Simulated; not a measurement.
# Ag2Cu: results and run times by method

Ag2Cu has 3 atoms, and is taken here with a charge of +1 and with spin multiplicity 1. A run at the PBE0-D4/def2-TZVP level (125 basis functions) took 1.6 s, on 4 threads of an Intel Xeon at 2.6 GHz. Every run below took under ten seconds.

Neighbour distances: Ag–Cu 2.47 Å. Single points, run with an electronic-structure code. Settings: def2-TZVP (125 functions); core potential. Hardware for each run: 4 threads of an Intel Xeon at 2.6 GHz.
- PBE-D4 (no search from other starts; started from an earlier run): 1.2 s; energy −1934.07158 hartree, HOMO–LUMO gap 1.32 eV
- r²SCAN-D4 (no search from other starts; started from an earlier run): 1.9 s; energy −1934.36281 hartree, HOMO–LUMO gap 1.54 eV
- PBE0-D4: 1.6 s; energy −1934.02747 hartree, HOMO–LUMO gap 2.82 eV

No ratio to PBE-D4 is drawn for r²SCAN-D4 or PBE0-D4, because of different settings or a start from an earlier run.

The PBE0-D4 run was launched with `dft run in.yaml --threads 4 --pin off --events-out ev --progress --plain --max-ram 3916MiB`.

Times are wall-clock times, each measured once on a shared host, where other jobs can slow it. The times of the program are those of a development build of December 2026. Unless noted, its times include a search for a lower state from other starts. Results belong to these settings; their convergence is not shown here.
